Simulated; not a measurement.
# Timings for C4H3F7: LDA, CCSD(T) and more

C4H3F7 (SMILES FC(F)C(F)C(F)(F)C(F)F) has 14 atoms, and is taken here as neutral and with spin multiplicity 1. A run at the CCSD(T)/def2-TZVPP level (383 basis functions) took 51 s, on one NVIDIA H100 GPU and 4 threads of an AMD EPYC 7R13 (Zen 3). Every run below took under a minute.

Neighbour distances: C–F 1.34 to 1.37 Å, C–C 1.52 to 1.54 Å, C–H 1.09 Å. Single points, computed with an electronic-structure code. Each one ran with one NVIDIA H100 GPU and 4 threads of an AMD EPYC 7R13 (Zen 3).

| Method | Basis | Energy (hartree) | Correlation energy (hartree) | HOMO–LUMO gap (eV) | Dipole (D) | Wall time | Notes |
| --- | --- | --- | --- | --- | --- | --- | --- |
| LDA | def2-TZVPP (383 functions) | −847.69078 | – | 7.41 | – | 5.5 s |  |
| BLYP-D4 | def2-TZVPP (383 functions) | −853.40151 | – | 7.67 | – | 5.0 s |  |
| B97M-V | def2-TZVPP (383 functions) | −853.24658 | – | 8.52 | – | 4.9 s |  |
| r²SCAN-D4 | def2-TZVPP (383 functions) | −853.13049 | – | 8.31 | 1.54 | 6.0 s | also forces |
| HF | aug-cc-pVDZ (280 functions) | −849.38918 | – | – | – | 2.4 s | unrestricted; density fitting |
| HSE06-D4 | def2-TZVPP (383 functions) | −852.62723 | – | 9.73 | – | 5.5 s |  |
| PBE0-D4 | def2-TZVPP (383 functions) | −852.66356 | – | 10.53 | – | 4.4 s |  |
| r²SCAN0-D4 | def2-TZVPP (383 functions) | −853.01823 | – | 11.01 | – | 4.9 s |  |
| PBE-QIDH | def2-TZVPP (383 functions) | −852.54733 | – | – | – | 6.5 s | 11 frozen orbitals |
| MP2 | def2-QZVPP (717 functions) | −852.26944 | −2.58443 | – | – | 10 s | 11 frozen orbitals |
| RPA@PBE | def2-TZVPP (383 functions) | −853.09262 | −3.58381 | – | – | 9.0 s | 11 frozen orbitals |
| CCSD(T) | def2-TZVPP (383 functions) | −852.12363 | −2.47464 | – | – | 51 s | 11 frozen orbitals |

No ratio to LDA/def2-TZVPP is drawn for the higher levels, because of different settings or a GPU on a shared host.

The CCSD(T)/def2-TZVPP run was launched with `dft run in.yaml --threads 4 --pin off --events-out ev --progress --plain --max-ram 66560MiB --backend cuda --devices 0, --max-vram 37GiB`.

Times are wall-clock times, each measured once on a host shared with other jobs, which makes it rough. Other jobs may have used the GPU too. The times of the program are those of a development build of December 2026. Unless noted, its times include a search for a lower state from other starts. Results belong to these settings; their convergence is not shown here.
